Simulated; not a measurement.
# Rb3Pt: results and run times by method

The system is a crystal of composition Rb3Pt. A relaxation of cell and atoms at the r²SCAN level (4 atoms, 8×8×8 k mesh) took 61 s, on 1 thread of a virtual AMD Turin (Zen 5). Every run below took under five minutes.

Starting cell: 4 atoms, space group Pm-3m, edges of 5.499 Å, angles of 90°, 41.57 Å³ per atom. Relaxations of cell and atoms, run with an electronic-structure code. Settings: an 8×8×8 k mesh; no spin polarisation.
- PBE (plane waves to 420 eV with PAW): 36 s on 1 thread of an Arm Neoverse V2; relaxed volume 40.99 Å³/atom, no gap
- r²SCAN (plane waves to 500 eV with PAW): 61 s on 1 thread of a virtual AMD Turin (Zen 5); relaxed volume 38.49 Å³/atom, no gap

No ratio is drawn from the two times, since the runs differ in hardware and settings.

The r²SCAN run was launched with `dft run input.yaml --threads 1 --pin off --max-ram 3072MiB --backend cpu --events-out ev --progress --plain --runs-dir out`.

Times are wall-clock times, each measured once on a host shared with other jobs, which makes it rough. The program was a development build of December 2026, and later builds may differ in speed. Results belong to these settings; their convergence is not shown here.
